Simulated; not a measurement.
# Timings for C2H9InSi: LDA, CCSD(T) and more

C2H9InSi (SMILES C[SiH](C)[InH2]) has 13 atoms, and is taken here as neutral and with spin multiplicity 1. A run at the CCSD(T)/def2-TZVPP level (280 basis functions) finished in 4.9 min, on 4 threads of an Arm Neoverse V2. Every run below took under ten minutes.

Neighbour distances include: In–Si 2.58 Å, Si–C 1.88 Å, In–H 1.74 Å, Si–H 1.50 Å. Single points, computed with an electronic-structure code. Settings: core potential. Each one ran with 4 threads of an Arm Neoverse V2.

| Method | Basis | Energy (hartree) | Correlation energy (hartree) | HOMO–LUMO gap (eV) | Dipole (D) | Wall time | Notes |
| --- | --- | --- | --- | --- | --- | --- | --- |
| LDA | def2-TZVPP (280 functions) | −559.00630 | – | 3.02 | – | 1.5 s |  |
| revPBE-D4 | def2-TZVPP (280 functions) | −561.28075 | – | 3.24 | – | 2.6 s |  |
| B97M-V | def2-TZVPP (280 functions) | −561.22579 | – | 3.42 | – | 12 s |  |
| r²SCAN-D4 | def2-TZVPP (280 functions) | −561.28307 | – | 3.62 | 1.47 | 6.5 s | also forces |
| HSE06-D4 | def2-TZVPP (280 functions) | −561.05790 | – | 4.15 | – | 4.3 s |  |
| PBE0-D4 | def2-TZVPP (280 functions) | −561.07236 | – | 4.89 | – | 3.9 s |  |
| r²SCAN0-D4 | def2-TZVPP (280 functions) | −561.24177 | – | 5.17 | – | 6.0 s |  |
| PBE-QIDH | def2-TZVPP (280 functions) | −560.76325 | – | – | – | 7.5 s | 11 frozen orbitals |
| MP2 | def2-QZVPP (536 functions) | −560.16820 | −1.00113 | – | – | 30 s | 11 frozen orbitals |
| RPA@PBE | def2-TZVPP (280 functions) | −560.40375 | −1.30701 | – | – | 8.5 s | 11 frozen orbitals |
| CCSD(T) | def2-TZVPP (280 functions) | −560.01203 | −0.85908 | – | – | 4.9 min | 11 frozen orbitals |

With matching settings and hardware, PBE-QIDH/def2-TZVPP took about 5.0 times as long as LDA/def2-TZVPP, RPA@PBE/def2-TZVPP about 5.7 times and CCSD(T)/def2-TZVPP about 190 times. No ratio to LDA/def2-TZVPP is drawn for r²SCAN-D4/def2-TZVPP or MP2/def2-QZVPP, since the runs differ in settings.

The CCSD(T)/def2-TZVPP run was launched with `dft run in.yaml --threads 4 --pin off --events-out ev --progress --plain --max-ram 10444MiB`.

Each time is the wall time of a single run on a shared host, where other jobs can slow it. The program was a development build of December 2026, and later builds may differ in speed. Unless noted, its times include a search for a lower state from other starts. Results belong to these settings; their convergence is not shown here.
